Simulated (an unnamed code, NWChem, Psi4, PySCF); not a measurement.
# BN2H5: results and run times by method

BN2H5 (SMILES NBN) has 8 atoms, and is taken here as neutral and with spin multiplicity 1.

Neighbour distances: B–N 1.41 Å, N–H 1.00 Å, B–H 1.20 Å. Single points, run with PySCF 2.14.0.

| Method | Basis | Energy (hartree) | Correlation energy (hartree) | HOMO–LUMO gap (eV) | Dipole (D) | Wall time | Hardware | Notes |
| --- | --- | --- | --- | --- | --- | --- | --- | --- |
| BLYP | 6-311+G** (96 functions) | −137.43672 | – | 4.96 | 1.37 | 15 s | 1 thread, Arm Neoverse V2 |  |
| PBE | 6-311+G** (96 functions) | −137.30749 | – | 5.12 | 1.40 | 15 s | 1 thread, Arm Neoverse V2 |  |
| TPSS | 6-311+G** (96 functions) | −137.51040 | – | 5.30 | 1.38 | 32 s | 1 thread, Arm Neoverse V2 |  |
| r²SCAN | 6-311+G** (96 functions) | −137.40714 | – | 6.14 | 1.38 | 32 s | 1 thread, Arm Neoverse V2 |  |
| HF | 3-21G (37 functions) | −135.82879 | – | 16.80 | 1.48 | 0.80 s | 1 thread, Arm Neoverse V2 |  |
| B3LYP | 6-311+G** (96 functions) | −137.50197 | – | 6.56 | 1.34 | 14 s | 1 thread, Arm Neoverse V2 |  |
| CAM-B3LYP | 6-311+G** (96 functions) | −137.42602 | – | 8.96 | 1.32 | 20 s | 1 thread, Arm Neoverse V2 |  |
| PBE0 | 6-311+G** (96 functions) | −137.32283 | – | 7.07 | 1.35 | 14 s | 1 thread, Arm Neoverse V2 |  |
| B2PLYP | 6-311+G** (96 functions) | −137.35208 | – | – | – | 15 s | 1 thread, Arm Neoverse V2 | 3 frozen orbitals |
| G₀W₀@PBE | def2-TZVP (123 functions) | – | – | 11.42 | – | 53 s | 1 thread, Arm Neoverse V1 |  |
| CCSD(T) | 6-311+G** (96 functions) | −137.12631 | −0.50400 | – | – | 30 s | 1 thread, Arm Neoverse V2 | 3 frozen orbitals |

With matching settings and hardware, PBE0/6-311+G** took about 0.90 times as long as PBE/6-311+G**, B2PLYP/6-311+G** about as long and CCSD(T)/6-311+G** about 2.0 times. A ratio under one can come from fewer iterations or a quieter host. No ratio to PBE/6-311+G** is drawn for G₀W₀@PBE/def2-TZVP, since the runs differ in hardware and settings. The GW gap is that between quasiparticle levels.

The geometry is the same as above. Single points, run with Psi4 1.11. Settings: 6-311+G** (96 functions).

| Method | Energy (hartree) | Correlation energy (hartree) | HOMO–LUMO gap (eV) | Dipole (D) | Hardware | Notes |
| --- | --- | --- | --- | --- | --- | --- |
| PBE | −137.30749 | – | 5.12 | 1.40 | 1 thread, AMD EPYC 9B45 (Zen 5) |  |
| r²SCAN | −137.40714 | – | 6.14 | 1.38 | 1 thread, Intel Xeon 6975P-C (Granite Rapids) |  |
| HF | −136.62231 | – | 11.80 | 1.22 | 1 thread, Intel Xeon 6975P-C (Granite Rapids) | also forces |
| ωB97M-V | −137.42616 | – | 10.07 | 1.35 | 1 thread, Intel Xeon 6975P-C (Granite Rapids) |  |
| DSD-PBEP86 | −137.20633 | – | – | – | 1 thread, AMD EPYC 7R43 (Zen 3) | 3 frozen orbitals; density fitting for correlation |
| MP2 | −137.08312 | −0.46081 | – | – | 1 thread, Intel Xeon 6975P-C (Granite Rapids) | 3 frozen orbitals |
| MP3 | −137.10505 | −0.48274 | – | – | 1 thread, AMD EPYC 7R43 (Zen 3) | 3 frozen orbitals |
| CCSD(T) | −137.12631 | −0.50400 | – | – | 1 thread, AMD EPYC 9B45 (Zen 5) | 3 frozen orbitals |

No ratio to PBE is drawn for the higher levels, since the runs differ in hardware or settings. MP2 gives 91 % of the correlation energy of CCSD(T).

The geometry is the same as above. Single points, run with the unnamed code.

| Method | Basis | Energy (hartree) | Correlation energy (hartree) | HOMO–LUMO gap (eV) | Dipole (D) | Hardware | Notes |
| --- | --- | --- | --- | --- | --- | --- | --- |
| BLYP | aug-cc-pVDZ (114 functions) | −137.40793 | – | 4.78 | 1.34 | 1 thread, Arm Neoverse N1 | also forces |
| r²SCAN | cc-pVQZ (315 functions) | −137.42915 | – | 6.80 | 1.39 | 1 thread, Arm Neoverse V1 | also forces |
| HF | 6-31G (37 functions) | −136.53004 | – | 16.38 | – | 1 thread, Arm Neoverse V1 |  |
| PBE0 | def2-SVP (67 functions) | −137.17667 | – | 8.63 | 1.54 | 1 thread, Arm Neoverse N1 | also forces |
| B2PLYP | STO-3G (20 functions) | −135.42781 | – | – | – | 1 thread, Arm Neoverse N1 | 3 frozen orbitals; also forces |
| MP2 | pc-2 (160 functions) | −137.16675 | −0.52914 | – | – | 1 thread, Arm Neoverse V1 | 3 frozen orbitals; also forces |
| SC-NEVPT2(2,4) | 6-31G (37 functions) | −136.80326 | – | – | – | 1 thread, Arm Neoverse V1 |  |
| CCSD(T) | 6-31G (37 functions) | −136.83057 | −0.30052 | – | – | 1 thread, Arm Neoverse V1 | 3 frozen orbitals |

No ratio to BLYP/aug-cc-pVDZ is drawn for the higher levels, since the runs differ in hardware or settings.

The geometry is the same as above. Single points, run with NWChem 7.3.0. Settings: 6-311+G** (96 functions).

| Method | Energy (hartree) | Correlation energy (hartree) | HOMO–LUMO gap (eV) | Dipole (D) | Hardware | Notes |
| --- | --- | --- | --- | --- | --- | --- |
| PBE | −137.30749 | – | 5.12 | 1.40 | 1 thread, Intel Xeon Platinum 8488C (Sapphire Rapids) | also forces |
| M06-L | −137.46808 | – | 5.74 | 1.41 | 1 thread, Intel Xeon Platinum 8259CL (Cascade Lake) | also forces |
| HF | −136.62231 | – | 11.80 | 1.22 | 1 thread, Intel Xeon Platinum 8375C (Ice Lake) | also forces |
| B3LYP | −137.50197 | – | – | – | 1 thread, Intel Xeon Platinum 8259CL (Cascade Lake) | also forces |
| B2PLYP | −137.35208 | – | – | – | 1 thread, Intel Xeon Platinum 8259CL (Cascade Lake) | 3 frozen orbitals |
| MP2 | −137.08312 | −0.46081 | – | – | 1 thread, Intel Xeon Platinum 8375C (Ice Lake) | 3 frozen orbitals; also forces |
| CCSD(T) | −137.12631 | −0.50400 | – | – | 1 thread, Intel Xeon Platinum 8488C (Sapphire Rapids) | 3 frozen orbitals |

MP2 gives 91 % of the correlation energy of CCSD(T).

The MP2/pc-2 run was launched with `dft run input.yaml --threads 1 --pin off --max-ram 3480MiB --events-out events.jsonl --progress --plain --runs-dir runs`.

Times are wall-clock times, each measured once on a shared host, where other jobs can slow it. Results belong to these settings; their convergence is not shown here.
